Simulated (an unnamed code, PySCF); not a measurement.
# How long does CCSD(T) take for C5H5OPS?

C5H5OPS (SMILES Cc1cpc(C=O)s1) has 13 atoms, and is taken here as neutral and with spin multiplicity 1. A run at the CCSD(T)/def2-SVP level (145 basis functions) finished in 31 s in the unnamed code, on 4 threads of an Arm Neoverse V2.

Neighbour distances include: C–S 1.73 Å, C–P 1.73 to 1.76 Å, C–O 1.22 Å, C–C 1.38 to 1.50 Å. Single points, run with the unnamed code. Hardware for each run: 4 threads of an Arm Neoverse V2.

| Method | Basis | Energy (hartree) | Correlation energy (hartree) | Wall time | Notes |
| --- | --- | --- | --- | --- | --- |
| MP2 | def2-TZVPP (340 functions) | −1006.83265 | −1.35391 | 11 s | 16 frozen orbitals |
| CCSD(T) | def2-SVP (145 functions) | −1006.10336 | −1.18795 | 31 s | 16 frozen orbitals |

No ratio is drawn from the two times, since the runs differ in settings.

Another geometry was used too. Neighbour distances include: C–S 1.72 to 1.74 Å, C–P 1.73 to 1.75 Å, C–O 1.21 Å, C–C 1.36 to 1.49 Å. NMR calculation with field gradients and a triplet excitation, computed with PySCF 2.14.0 (with in-house routines). Settings: pcSseg-1 (175 functions); density fitting; PBE0. Result: mean C shielding 41.6 ppm, mean H shielding 26.29 ppm, HOMO–LUMO gap 4.70 eV.

Neighbour distances include: C–S 1.72 to 1.74 Å, C–P 1.73 to 1.75 Å, C–O 1.21 Å, C–C 1.36 to 1.49 Å. Single point, computed with the unnamed code. Settings: def2-SVP (145 functions); no search from other starts. r²SCAN-D4 took 2.1 s on 4 threads of an Arm Neoverse V2. Result: energy −1007.67085 hartree.

The CCSD(T)/def2-SVP run was launched with `dft run input.yaml --threads 4 --pin off --max-ram 7830MiB --events-out events.jsonl --progress --plain --runs-dir runs`.

Times are wall-clock times, each measured once on a shared host, where other jobs can slow it. The times of the unnamed code are those of a development build of December 2026. Unless noted, its times include a search for a lower state from other starts. Results belong to these settings; their convergence is not shown here.
